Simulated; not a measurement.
# How long does CCSD(T) take for C4H10GeO?

C4H10GeO (SMILES OC1C[CH]([GeH3])C1) has 16 atoms, and is taken here as neutral and with spin multiplicity 1. A run at the CCSD(T)/def2-SVP level (152 basis functions) took 2.0 min, on 2 threads of an Intel Xeon at 2.5 GHz (Skylake/Cascade Lake). Every run below took under five minutes.

Neighbour distances include: Ge–C 1.98 Å, C–O 1.40 Å, C–C 1.55 to 1.56 Å, Ge–H 1.55 Å. Single points, computed with an electronic-structure code. Hardware for each run: 2 threads of an Intel Xeon at 2.5 GHz (Skylake/Cascade Lake).
- MP2 (def2-TZVPP, 343 functions; 14 frozen orbitals): 40 s; energy −2308.75049 hartree, correlation energy −1.18820 hartree
- CCSD(T) (def2-SVP, 152 functions; 14 frozen orbitals): 2.0 min; energy −2308.10992 hartree, correlation energy −1.07341 hartree

No ratio is drawn from the two times, since the runs differ in settings.

Another geometry was used too. Neighbour distances include: Ge–C 1.98 Å, C–O 1.40 Å, C–C 1.54 Å, Ge–H 1.49 to 1.50 Å. Single point, run with an electronic-structure code. Settings: def2-SVP (152 functions); no search from other starts. r²SCAN-D4 took 6.6 s on 2 threads of an Intel Xeon at 2.5 GHz (Skylake/Cascade Lake). Result: energy −2310.04681 hartree, HOMO–LUMO gap 6.88 eV.

The CCSD(T)/def2-SVP run was launched with `dft run input.yaml --threads 2 --pin off --max-ram 5220MiB --events-out events.jsonl --progress --plain --runs-dir runs`.

Times are wall-clock times, each measured once on a host shared with other jobs, which makes it rough. The times of the program are those of a development build of December 2026. Unless noted, its times include a search for a lower state from other starts. The results hold for the settings shown, and need not be converged.
